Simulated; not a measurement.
# The cost of calculations on C4H4ClNS2

C4H4ClNS2 (SMILES CSc1nscc1Cl) has 12 atoms, and is taken here as neutral and with spin multiplicity 1. A run at the r²SCAN-D4/def2-SVP level (144 basis functions) finished in 2.1 s, on 4 threads of an Arm Neoverse V2. Every run below took under ten seconds.

Neighbour distances include: C–Cl 1.71 Å, N–S 1.64 Å, C–S 1.71 to 1.81 Å, C–N 1.31 Å. Single points, computed with an electronic-structure code. Each one ran with 4 threads of an Arm Neoverse V2.

| Method | Basis | Energy (hartree) | Wall time | Notes |
| --- | --- | --- | --- | --- |
| r²SCAN-D4 | def2-SVP (144 functions) | −1465.40434 | 2.1 s | no search from other starts |
| HF | STO-3G (56 functions) | −1446.60424 | 0.22 s |  |

No cost ratio is given, since the runs differ in settings.

The r²SCAN-D4/def2-SVP run was launched with `dft run input.yaml --threads 4 --pin off --max-ram 7830MiB --events-out events.jsonl --progress --plain --runs-dir runs`.

Each time is the wall time of a single run on a shared host, where other jobs can slow it. The times of the program are those of a development build of December 2026. Unless noted, its times include a search for a lower state from other starts. Results belong to these settings; their convergence is not shown here.
